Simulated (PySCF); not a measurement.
The cost of calculations on C4H10GeO

C4H10GeO (SMILES C[O][GeH]1[CH2]C[CH2]1) has 16 atoms, and is taken here as neutral and with spin multiplicity 1. An NMR calculation at the PBE0/pcSseg-1 level (176 basis functions) finished in 34 s in PySCF, on 1 thread of an Intel Xeon Platinum 8488C (Sapphire Rapids). Every run below took under a minute.

Neighbour distances include: Ge–O 1.78 Å, Ge–C 2.00 to 2.02 Å, C–O 1.41 Å, C–C 1.54 Å. NMR calculations, run with PySCF 2.14.0 (with in-house routines). Settings: density fitting. Each run used 1 thread of an Intel Xeon Platinum 8488C (Sapphire Rapids).

Method  Basis                      Mean C shielding (ppm)  Mean H shielding (ppm)  HOMO–LUMO gap (eV)  Wall time  Notes
BP86    def2-SVPD (221 functions)  154.0                   28.55                   5.59                48 s
PBE0    pcSseg-1 (176 functions)   149.3                   28.65                   8.02                34 s       also field gradients and fields on a grid

No ratio is drawn from the two times, since the runs differ in settings.

Times are wall-clock times, each measured once on a shared host, where other jobs can slow it. Results belong to these settings; their convergence is not shown here.
